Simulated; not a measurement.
# ZnGa15P15O: results and run times by method

The system is a supercell of composition ZnGa15P15O. A run at the HSE06 level (32 atoms, 1×1×1 shifted k mesh) took 7.7 s, on one NVIDIA H100 GPU and 2 threads of an AMD EPYC 7R13 (Zen 3), building on an earlier run. Every run below took under ten seconds.

Cell: 32 atoms, edges of 9.442 Å, angles of 109.5°, 20.25 Å³ per atom. Single points with forces, run with an electronic-structure code. Settings: a 1×1×1 shifted k mesh; no spin polarisation. Each one ran with one NVIDIA H100 GPU and 2 threads of an AMD EPYC 7R13 (Zen 3).
- PBE (plane waves to 550 eV with PAW (an earlier set)): 2.0 s; gap 1.49 eV, largest force 0.017 eV/Å
- r²SCAN (plane waves to 500 eV with PAW (an earlier set)): 2.4 s; gap 1.79 eV, largest force 0.120 eV/Å
- HSE06 (plane waves to 420 eV with PAW (an earlier set); started from an earlier run; also populations and analysis of states): 7.7 s; gap 2.36 eV, largest force 0.160 eV/Å

No ratio to PBE is drawn for r²SCAN or HSE06, since the runs differ in settings. At one k point in this cell, the results of HSE06 may be off.

Times are wall-clock times, each measured once on a host shared with other jobs, which makes it rough. Other jobs may have used the GPU too. The program was a development build of December 2026, and later builds may differ in speed. Gaps lie between the cell's highest filled and lowest empty level on the k mesh. The 1×1×1 mesh is coarse, and a denser one would cost more. Results belong to these settings; their convergence is not shown here.
